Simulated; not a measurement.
How long does HSE06 take for RbZnF3?

The system is a crystal of composition RbZnF3. A run at the HSE06 level (5 atoms, 4×4×4 k mesh) needed 19 s, on 4 threads of an Arm Neoverse N1.

Cell: 5 atoms, space group Pm-3m, edges of 4.107 Å, angles of 90°, 13.85 Å³ per atom. Single points with forces and stress, computed with an electronic-structure code. Settings: no spin polarisation.

Method  Basis        k mesh  Gap (eV)  Pressure (GPa)  Wall time  Hardware                    Notes
PBE     PAW, 420 eV  4×4×4   3.87      4.6             1.4 s      4 threads, Arm Neoverse N1  also fields on a grid
r²SCAN  PAW, 500 eV  6×6×6   4.66      0.0             2.9 s      2 threads, Arm Neoverse V2  also bands on a path
HSE06   PAW, 420 eV  4×4×4   6.35      1.9             19 s       4 threads, Arm Neoverse N1

No ratio to PBE is drawn for r²SCAN or HSE06, since the runs differ in hardware or settings. The gap is 2.48 eV wider with HSE06 than with PBE.

The HSE06 run was launched with:
    dft run input.yaml --threads 4 --pin off --max-ram 4608MiB --backend cpu --events-out ev --progress --plain --runs-dir out

Times are wall-clock times, each measured once on a host shared with other jobs, which makes it rough. The program was a development build of December 2026, and later builds may differ in speed. Gaps are read on the k mesh, which can miss the band edges. The results hold for the settings shown, and need not be converged.
